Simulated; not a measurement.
# What PBE and r²SCAN cost for Sr2InN2

The system is a crystal of composition Sr2InN2. A run at the r²SCAN level (20 atoms, 7×7×3 k mesh) needed 1.9 min, on 2 threads of an Arm Neoverse V2. Every run below took under five minutes.

Cell: 20 atoms, space group Cmce, edges of 6.589, 6.589 and 12.911 Å, angles of 90°, 90° and 131.7°, 20.93 Å³ per atom. Single points with forces, stress, populations and field gradients, computed with an electronic-structure code. Settings: a 7×7×3 k mesh; no spin polarisation. Each run used 2 threads of an Arm Neoverse V2.

| Method | Basis | Gap (eV) | Pressure (GPa) | Largest force (eV/Å) | Wall time |
| --- | --- | --- | --- | --- | --- |
| PBE | PAW, 420 eV | none | −0.4 | 0.030 | 57 s |
| r²SCAN | PAW, 500 eV | none | −1.9 | 0.241 | 1.9 min |

No cost ratio is given, since the runs differ in settings.

The r²SCAN run was launched with `dft run input.yaml --threads 2 --pin off --max-ram 5120MiB --backend cpu --events-out ev --progress --plain --runs-dir out`.

Times are wall-clock times, each measured once on a shared host, where other jobs can slow it. The times of the program are those of a development build of December 2026. The results hold for the settings shown, and need not be converged.
